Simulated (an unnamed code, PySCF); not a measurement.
# What BLYP and CCSD(T) cost for C7H10

C7H10 (SMILES CC1(C)C=CC=C1) has 17 atoms, and is taken here as neutral and with spin multiplicity 1. A run at the CCSD(T)/def2-TZVPP level (357 basis functions) needed 10 s in the unnamed code, on one NVIDIA H100 GPU and 2 threads of an AMD EPYC 7R13 (Zen 3). Every run below took under five minutes.

Neighbour distances: C–C 1.34 to 1.53 Å, C–H 1.08 to 1.09 Å. Single points, run with the unnamed code. Each run used one NVIDIA H100 GPU and 2 threads of an AMD EPYC 7R13 (Zen 3).

| Method | Basis | Energy (hartree) | Correlation energy (hartree) | HOMO–LUMO gap (eV) | Dipole (D) | Wall time | Notes |
| --- | --- | --- | --- | --- | --- | --- | --- |
| BLYP-D4 | def2-TZVPP (357 functions) | −272.71605 | – | 3.71 | – | 2.4 s |  |
| revPBE-D4 | def2-TZVPP (357 functions) | −272.79574 | – | 3.76 | – | 2.5 s |  |
| B97M-V | def2-TZVPP (357 functions) | −272.84300 | – | 4.07 | – | 4.5 s |  |
| r²SCAN-D4 | def2-TZVPP (357 functions) | −272.66299 | – | 4.04 | 0.48 | 3.4 s | also forces |
| HSE06-D4 | def2-TZVPP (357 functions) | −272.48765 | – | 4.92 | – | 3.9 s |  |
| PBE0-D4 | def2-TZVPP (357 functions) | −272.50529 | – | 5.70 | – | 2.8 s |  |
| r²SCAN0-D4 | def2-TZVPP (357 functions) | −272.63951 | – | 5.88 | – | 2.7 s |  |
| B2PLYP | def2-TZVPP (357 functions) | −272.57265 | – | – | – | 2.8 s | 7 frozen orbitals |
| MP2 | def2-QZVPP (699 functions) | −272.20143 | −1.22944 | – | – | 5.5 s | 7 frozen orbitals |
| RPA@PBE | def2-TZVPP (357 functions) | −272.78996 | −1.89271 | – | – | 3.5 s | 7 frozen orbitals |
| CCSD(T) | def2-TZVPP (357 functions) | −272.22365 | −1.26364 | – | – | 10 s | 7 frozen orbitals |

No ratio to BLYP-D4/def2-TZVPP is drawn for the higher levels, because of different settings or a GPU on a shared host.

Another geometry was used too. Neighbour distances: C–C 1.34 to 1.53 Å, C–H 1.07 to 1.09 Å. No bond of normal length joins C7H9 and H, which come within 1.40 Å. The geometry need not be a minimum. Single points, computed with PySCF 2.14.0. Settings: 6-31G* (118 functions). Each one ran with 1 thread of an Intel Xeon at 2.7 GHz.

| Method | Energy (hartree) | HOMO–LUMO gap (eV) | Dipole (D) | Notes |
| --- | --- | --- | --- | --- |
| M06-L | −272.63932 | 4.15 | 0.40 |  |
| PBE0 | −272.35155 | 5.87 | 0.40 |  |
| B2PLYP | −272.34688 | – | – | 7 frozen orbitals |

The CCSD(T)/def2-TZVPP run was launched with `dft run in.yaml --threads 2 --pin off --events-out ev --progress --plain --max-ram 22528MiB --backend cuda --devices 0, --max-vram 18GiB`.

Times are wall-clock times, each measured once on a shared host, where other jobs can slow it. Other jobs may have used the GPU too. The unnamed code was a development build of December 2026, and later builds may differ in speed. Unless noted, its times include a search for a lower state from other starts. Results belong to these settings; their convergence is not shown here.
